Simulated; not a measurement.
# Timings for C7H8: HF and r²SCAN

C7H8 (SMILES C#CC1C2CCC12) has 15 atoms, and is taken here as neutral and with spin multiplicity 1. A run at the r²SCAN-D4/def2-SVP level (138 basis functions) finished in 1.8 s, on 4 threads of an Arm Neoverse V1. Every run below took under ten seconds.

Neighbour distances: C–C 1.20 to 1.54 Å, C–H 1.05 to 1.09 Å. Single points, run with an electronic-structure code. Each one ran with 4 threads of an Arm Neoverse V1.
- r²SCAN-D4 (def2-SVP, 138 functions; no search from other starts): 1.8 s; energy −271.05721 hartree
- HF (STO-3G, 43 functions): 0.18 s; energy −266.35279 hartree

No ratio is drawn from the two times, since the runs differ in settings.

The r²SCAN-D4/def2-SVP run was launched with `dft run input.yaml --threads 4 --pin off --max-ram 8700MiB --events-out events.jsonl --progress --plain --runs-dir runs`.

Each time is the wall time of a single run on a host shared with other jobs, which makes it rough. The times of the program are those of a development build of December 2026. Unless noted, its times include a search for a lower state from other starts. Results belong to these settings; their convergence is not shown here.
